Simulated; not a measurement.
# YbFeSi at 2 levels of theory: results, times and hardware

The system is a periodic cell of composition YbFeSi. A run at the r²SCAN level (24 atoms, 4×4×4 k mesh) finished in 4.6 min, on 8 threads of an Arm Neoverse V1. Every run below took under five minutes.

Cell: 24 atoms, space group P4/nmm, edges of 8.093, 8.093 and 8.515 Å, angles of 118.4°, 118.4° and 90°, 17.20 Å³ per atom. Single point with forces, stress, populations and fields on a grid, run with an electronic-structure code. Settings: plane waves to 500 eV with PAW; a 4×4×4 k mesh; spin-polarised. r²SCAN took 4.6 min on 8 threads of an Arm Neoverse V1. Result: no gap, pressure 0.0 GPa, net moment 3.49 μB.

Another cell: 24 atoms, space group P4/nmm, edges of 7.999, 7.999 and 8.466 Å, angles of 118.2°, 118.2° and 90°, 16.80 Å³ per atom. Single point with forces, stress and fields on a grid, computed with an electronic-structure code. Settings: plane waves to 420 eV with PAW; a 4×4×4 k mesh; no spin polarisation. PBEsol took 6.0 s on 8 threads of an AMD EPYC 9R45 (Zen 5). Result: no gap, pressure 0.0 GPa, largest force 0.009 eV/Å.

The r²SCAN run was launched with `dft run input.yaml --threads 8 --pin off --max-ram 14336MiB --backend cpu --events-out ev --progress --plain --runs-dir out`.

Times are wall-clock times, each measured once on a shared host, where other jobs can slow it. The program was a development build of December 2026, and later builds may differ in speed. Some runs may not have reached the lowest state. The results hold for the settings shown, and need not be converged.
